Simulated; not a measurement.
# What PBE and PBE0 cost for BiBr3

The system is a crystal of composition BiBr3. A run at the PBE0 level (8 atoms, 4×4×2 k mesh) finished in 3.0 min, on 2 threads of an Intel Xeon Platinum 8488C (Sapphire Rapids). Every run below took under five minutes.

Starting cell: 8 atoms, space group C2/m, edges of 7.252, 7.252 and 7.035 Å, angles of 100.1°, 100.1° and 119.8°, 37.58 Å³ per atom. Relaxations of cell and atoms, run with an electronic-structure code. Settings: a 4×4×4 k mesh; no spin polarisation.

| Method | Basis | Relaxed volume (Å³/atom) | Gap (eV) | Wall time | Hardware |
| --- | --- | --- | --- | --- | --- |
| PBE | PAW, 420 eV | 42.85 | 2.88 | 2.2 min | 1 thread, Arm Neoverse V2 |
| PBEsol | PAW, 420 eV | 37.50 | 2.76 | 31 s | 4 threads, Arm Neoverse V1 |
| r²SCAN | PAW, 500 eV | 38.16 | 3.17 | 42 s | 4 threads, Arm Neoverse V2 |

No ratio to PBE is drawn for r²SCAN, since the runs differ in hardware and settings.

Another cell: 8 atoms, space group C2/m, edges of 7.263, 7.263 and 7.066 Å, angles of 99.7°, 99.7° and 119.9°, 38.03 Å³ per atom. Single point with forces, stress, DOS, Bader charges, populations and fields on a grid, computed with an electronic-structure code. Settings: plane waves to 420 eV with PAW (an earlier set); a 4×4×2 k mesh; no spin polarisation. PBE0 took 3.0 min on 2 threads of an Intel Xeon Platinum 8488C (Sapphire Rapids). Result: gap 4.25 eV, pressure 0.0 GPa, largest force 0.121 eV/Å.

The PBE0 run was launched with `dft run input.yaml --threads 2 --pin off --max-ram 5632MiB --backend cpu --events-out ev --progress --plain --runs-dir out`.

Each time is the wall time of a single run on a shared host, where other jobs can slow it. The program was a development build of December 2026, and later builds may differ in speed. Gaps are read on the k mesh, which can miss the band edges. The results hold for the settings shown, and need not be converged.
